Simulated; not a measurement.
ScSi2H7O3 at 2 levels of theory: results, times and hardware

ScSi2H7O3 (SMILES [OH][Sc]([O][SiH3])[O][SiH3]) has 13 atoms, and is taken here as neutral and with spin multiplicity 3, which need not be its ground state. A run at the ωB97/def2-TZVP level (254 basis functions) needed 80 s, on 8 threads of an Intel Xeon at 2.5 GHz.

Neighbour distances: Sc–O 1.86 to 1.89 Å, Si–O 1.63 Å, Si–H 1.49 Å, O–H 0.95 Å. Single points, run with an electronic-structure code. Settings: unrestricted. Hardware for each run: 8 threads of an Intel Xeon at 2.5 GHz.

Method  Basis                       Energy (hartree)  Dipole (D)  Wall time  Notes
BLYP    def2-mTZVP (170 functions)  −1569.74926       0.26        25 s       also forces
ωB97    def2-TZVP (254 functions)   −1569.70821       –           80 s

No ratio is drawn from the two times, since the runs differ in settings.

The ωB97/def2-TZVP run was launched with:
    dft run in.yaml --threads 8 --pin off --events-out ev --progress --plain --max-ram 20889MiB

Times are wall-clock times, each measured once on a shared host, where other jobs can slow it. The program was a development build of December 2026, and later builds may differ in speed. Unless noted, its times include a search for a lower state from other starts. Results belong to these settings; their convergence is not shown here.
